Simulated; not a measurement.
# What PBE and HSE06 cost for Na3Bi

The system is a crystal of composition Na3Bi. A run at the HSE06 level (8 atoms, 6×6×4 k mesh) needed 9.7 min, on 8 threads of an AMD EPYC 7R43 (Zen 3). Every run below took under ten minutes.

Cell: 8 atoms, space group P6_3/mmc, edges of 5.477, 5.477 and 9.747 Å, angles of 90°, 90° and 120°, 31.65 Å³ per atom. Single points with forces, stress and fields on a grid, computed with an electronic-structure code. Settings: plane waves to 420 eV with PAW; no spin polarisation.

| Method | k mesh | Gap (eV) | Pressure (GPa) | Wall time | Hardware | Notes |
| --- | --- | --- | --- | --- | --- | --- |
| PBE | 9×9×4 | none | 0.0 | 25 s | 1 thread, Intel Xeon Platinum 8375C (Ice Lake) |  |
| HSE06 | 6×6×4 | 0.15 | −0.4 | 9.7 min | 8 threads, AMD EPYC 7R43 (Zen 3) | also bands on a path, DOS and populations |

No ratio is drawn from the two times, since the runs differ in hardware and settings.

The HSE06 run was launched with `dft run input.yaml --threads 8 --pin off --max-ram 22528MiB --backend cpu --events-out ev --progress --plain --runs-dir out`.

Each time is the wall time of a single run on a host shared with other jobs, which makes it rough. The program was a development build of December 2026, and later builds may differ in speed. Gaps are read on the k mesh, which can miss the band edges. Results belong to these settings; their convergence is not shown here.
